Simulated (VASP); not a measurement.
# W3Cr: results and run times by method

The system is a crystal of composition W3Cr. A run at the r²SCAN level (4 atoms, 10×10×10 k mesh) took 6.0 min in VASP, with 1 MPI rank on an Intel Xeon.

Cell: 4 atoms, space group Pm-3m, edges of 3.950 Å, angles of 90°, 15.41 Å³ per atom. Single points, run with VASP 6.6.1. Settings: plane waves to 520 eV with PAW (Cr_pv, W_sv); no spin polarisation.

| Method | k mesh | Gap (eV) | Pressure (GPa) | Wall time | Hardware | Notes |
| --- | --- | --- | --- | --- | --- | --- |
| PBE | 12×12×12 | none | 0.4 | 2.2 min | 1 MPI rank, Intel Xeon 6975P-C (Granite Rapids) |  |
| r²SCAN | 10×10×10 | none | −3.4 | 6.0 min | 1 MPI rank, Intel Xeon | also fields on a grid |

No ratio is drawn from the two times, since the runs differ in hardware and settings. The time of r²SCAN includes a first step with PBE, which took 76 s.

Each step of the r²SCAN run was launched with `mpirun -np 1 vasp_std > vasp.out`.

Each time is the wall time of a single run on a shared host, where other jobs can slow it. The results hold for the settings shown, and need not be converged.
